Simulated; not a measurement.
# How long does MP2 take for CH3AlFO2?

CH3AlFO2 (SMILES [CH2+][O][Al]([OH])[F]) has 8 atoms, and is taken here with a charge of +1 and with spin multiplicity 1. A run at the MP2/def2-TZVPP level (208 basis functions) needed 3.9 s, on 2 threads of an Arm Neoverse V1. Every run below took under ten seconds.

Neighbour distances include: Al–F 1.63 Å, Al–O 1.65 to 1.83 Å, C–O 1.23 Å, O–H 0.96 Å. Single points, run with an electronic-structure code. Each run used 2 threads of an Arm Neoverse V1.
- PBE0 (def2-TZVPD, 227 functions; also forces): 7.8 s; energy −532.21192 hartree, HOMO–LUMO gap 6.07 eV
- MP2 (def2-TZVPP, 208 functions; 9 frozen orbitals): 3.9 s; energy −531.67146 hartree, correlation energy −0.92859 hartree
- CCSD(T) (def2-SVP, 89 functions; 9 frozen orbitals): 5.7 s; energy −531.05703 hartree, correlation energy −0.76542 hartree

No ratio to PBE0/def2-TZVPD is drawn for MP2/def2-TZVPP or CCSD(T)/def2-SVP, since the runs differ in settings.

Another geometry was used too. Neighbour distances include: Al–F 1.62 Å, Al–O 1.61 to 1.78 Å, C–O 1.22 Å, O–H 0.95 Å. Single point, run with an electronic-structure code. Settings: def2-SVP (89 functions); no search from other starts. r²SCAN-D4 took 1.6 s on 2 threads of an Arm Neoverse V1. Result: energy −532.02116 hartree.

The MP2/def2-TZVPP run was launched with `dft run input.yaml --threads 2 --pin off --max-ram 4350MiB --events-out events.jsonl --progress --plain --runs-dir runs`.

Times are wall-clock times, each measured once on a host shared with other jobs, which makes it rough. The times of the program are those of a development build of December 2026. Unless noted, its times include a search for a lower state from other starts. The results hold for the settings shown, and need not be converged.
